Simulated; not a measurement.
# How long does PBE0 take for C48H26?

C48H26 has 74 atoms, and is taken here with a charge of −1 and with spin multiplicity 2. A run at the PBE0-D4/def2-SVP level (802 basis functions) needed 17 s, on one NVIDIA H100 GPU and 4 threads of an AMD EPYC 7R13 (Zen 3). Every run below took under a minute.

Neighbour distances: C–C 1.22 to 1.42 Å, C–H 1.07 to 1.09 Å. Single points, computed with an electronic-structure code. Settings: def2-SVP (802 functions); unrestricted; no search from other starts; density fitting. Each run used one NVIDIA H100 GPU and 4 threads of an AMD EPYC 7R13 (Zen 3).
- PBE-D4 (started from an earlier run): 6.5 s; energy −1840.99632 hartree
- PBE0-D4: 17 s; energy −1841.10861 hartree

No ratio is drawn from the two times, since the runs differ in settings.

The PBE0-D4 run was launched with `dft run in.yaml --threads 4 --pin off --events-out ev --progress --plain --max-ram 46080MiB --backend cuda --devices 0, --max-vram 37GiB`.

Each time is the wall time of a single run on a shared host, where other jobs can slow it. Other jobs may have used the GPU too. The program was a development build of December 2026, and later builds may differ in speed. Results belong to these settings; their convergence is not shown here.
